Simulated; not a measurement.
# Timings for C3H9GeN: r²SCAN, CCSD(T) and more

C3H9GeN (SMILES NC1C[CH]1[GeH3]) has 14 atoms, and is taken here as neutral and with spin multiplicity 1. A run at the CCSD(T)/def2-SVP level (133 basis functions) took 30 s, on 2 threads of an Intel Xeon Platinum 8259CL (Cascade Lake).

Neighbour distances include: Ge–C 1.94 Å, C–N 1.44 Å, C–C 1.50 to 1.51 Å, Ge–H 1.54 Å. Single points, computed with an electronic-structure code. Each run used 2 threads of an Intel Xeon Platinum 8259CL (Cascade Lake).

| Method | Basis | Energy (hartree) | Correlation energy (hartree) | Wall time | Notes |
| --- | --- | --- | --- | --- | --- |
| MP2 | def2-TZVPP (298 functions) | −2249.66409 | −0.98791 | 13 s | 13 frozen orbitals |
| CCSD(T) | def2-SVP (133 functions) | −2249.12336 | −0.90174 | 30 s | 13 frozen orbitals |

No ratio is drawn from the two times, since the runs differ in settings.

Another geometry was used too. Neighbour distances include: Ge–C 1.95 Å, C–N 1.43 Å, C–C 1.49 to 1.50 Å, Ge–H 1.49 to 1.50 Å. Single point, computed with an electronic-structure code. Settings: def2-SVP (133 functions); no search from other starts. r²SCAN-D4 took 2.9 s on 2 threads of an Intel Xeon Platinum 8259CL (Cascade Lake). Result: energy −2250.94189 hartree, HOMO–LUMO gap 6.58 eV.

The CCSD(T)/def2-SVP run was launched with `dft run input.yaml --threads 2 --pin off --max-ram 5220MiB --events-out events.jsonl --progress --plain --runs-dir runs`.

Times are wall-clock times, each measured once on a shared host, where other jobs can slow it. The program was a development build of December 2026, and later builds may differ in speed. Unless noted, its times include a search for a lower state from other starts. Results belong to these settings; their convergence is not shown here.
